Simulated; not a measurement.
# LiBeH: results and run times by method

LiBeH has 3 atoms, and is taken here as neutral and with spin multiplicity 5, which need not be its ground state. A run at the CCSD(T)/def2-QZVPP level (101 basis functions) took 2.7 s, on 4 threads of an Arm Neoverse V2.

Neighbour distances: Li–Be 2.45 Å, Be–H 1.41 Å, Li–H 1.84 Å. Single points, computed with an electronic-structure code. Settings: def2-QZVPP (101 functions); unrestricted.

| Method | Energy (hartree) | Correlation energy (hartree) | Wall time | Hardware | Notes |
| --- | --- | --- | --- | --- | --- |
| BLYP | −22.51961 | – | 5.5 s | 1 thread, Arm Neoverse V2 |  |
| PBE | −22.48916 | – | 4.3 s | 1 thread, Arm Neoverse V2 |  |
| B97M-V | −22.58269 | – | 14 s | 1 thread, Arm Neoverse V2 |  |
| r²SCAN | −22.53834 | – | 7.5 s | 1 thread, Arm Neoverse V2 |  |
| HF | −22.40337 | – | 1.5 s | 1 thread, Arm Neoverse V2 |  |
| B3LYP | −22.54752 | – | 4.2 s | 1 thread, Arm Neoverse V2 |  |
| PBE0 | −22.49933 | – | 2.3 s | 1 thread, Arm Neoverse V2 |  |
| ωB97M-V | −22.50048 | – | 9.0 s | 1 thread, Arm Neoverse V2 |  |
| B2PLYP | −22.49282 | – | 2.9 s | 1 thread, Arm Neoverse V2 | 2 frozen orbitals |
| CCSD(T) | −22.43015 | −0.02678 | 2.7 s | 4 threads, Arm Neoverse V2 | 2 frozen orbitals |

No ratio to PBE is drawn for the higher levels, because of different hardware or searches for a lower state.

The CCSD(T) run was launched with `dft run in.yaml --threads 4 --pin off --events-out ev --progress --plain --max-ram 9574MiB`.

Times are wall-clock times, each measured once on a shared host, where other jobs can slow it. The program was a development build of December 2026, and later builds may differ in speed. Unless noted, its times include a search for a lower state from other starts. Results belong to these settings; their convergence is not shown here.
